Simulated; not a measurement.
# Timings for Sn7Ge7H20: PBE, B2PLYP and more

Sn7Ge7H20 has 34 atoms, and is taken here with a charge of +1 and with spin multiplicity 2. A run at the B2PLYP/def2-SVP level (506 basis functions) finished in 24 s, on one NVIDIA H100 GPU and 2 threads of an AMD EPYC 7R13 (Zen 3), building on an earlier run.

Neighbour distances include: Sn–Sn 2.79 to 2.80 Å, Sn–Ge 2.62 Å, Ge–Ge 2.43 to 2.44 Å, Sn–H 1.72 to 1.73 Å. Single points, run with an electronic-structure code. Settings: def2-SVP (506 functions); unrestricted; no search from other starts; density fitting; core potential. Hardware for each run: one NVIDIA H100 GPU and 2 threads of an AMD EPYC 7R13 (Zen 3).
- PBE-D4 (started from an earlier run): 8.0 s; energy −16047.10112 hartree
- PBE0-D4: 16 s; energy −16047.57187 hartree
- B2PLYP (91 frozen orbitals; started from an earlier run): 24 s; energy −16044.65664 hartree

No ratio to PBE-D4 is drawn for PBE0-D4 or B2PLYP, because of different settings or a start from an earlier run.

The B2PLYP run was launched with `dft run in.yaml --threads 2 --pin off --events-out ev --progress --plain --max-ram 22528MiB --backend cuda --devices 0, --max-vram 18GiB`.

Times are wall-clock times, each measured once on a shared host, where other jobs can slow it. Other jobs may have used the GPU too. The program was a development build of December 2026, and later builds may differ in speed. Results belong to these settings; their convergence is not shown here.
